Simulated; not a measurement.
# Timings for AlSi2H6F: HF and r²SCAN

AlSi2H6F (SMILES [F][AlH2-][SiH+][SiH3]) has 10 atoms, and is taken here as neutral and with spin multiplicity 1. A run at the r²SCAN-D4/def2-SVP level (98 basis functions) needed 1.6 s, on 2 threads of an Arm Neoverse V2. Every run below took under ten seconds.

Neighbour distances include: Si–Si 2.35 Å, Al–Si 2.52 Å, Al–F 1.67 Å, Si–H 1.47 to 1.50 Å. Single points, computed with an electronic-structure code. Each run used 2 threads of an Arm Neoverse V2.

| Method | Basis | Energy (hartree) | Wall time | Notes |
| --- | --- | --- | --- | --- |
| r²SCAN-D4 | def2-SVP (98 functions) | −924.37959 | 1.6 s | no search from other starts |
| HF | STO-3G (38 functions) | −911.70774 | 0.12 s |  |

No cost ratio is given, since the runs differ in settings.

The r²SCAN-D4/def2-SVP run was launched with `dft run input.yaml --threads 2 --pin off --max-ram 4350MiB --events-out events.jsonl --progress --plain --runs-dir runs`.

Times are wall-clock times, each measured once on a shared host, where other jobs can slow it. The program was a development build of December 2026, and later builds may differ in speed. Unless noted, its times include a search for a lower state from other starts. Results belong to these settings; their convergence is not shown here.
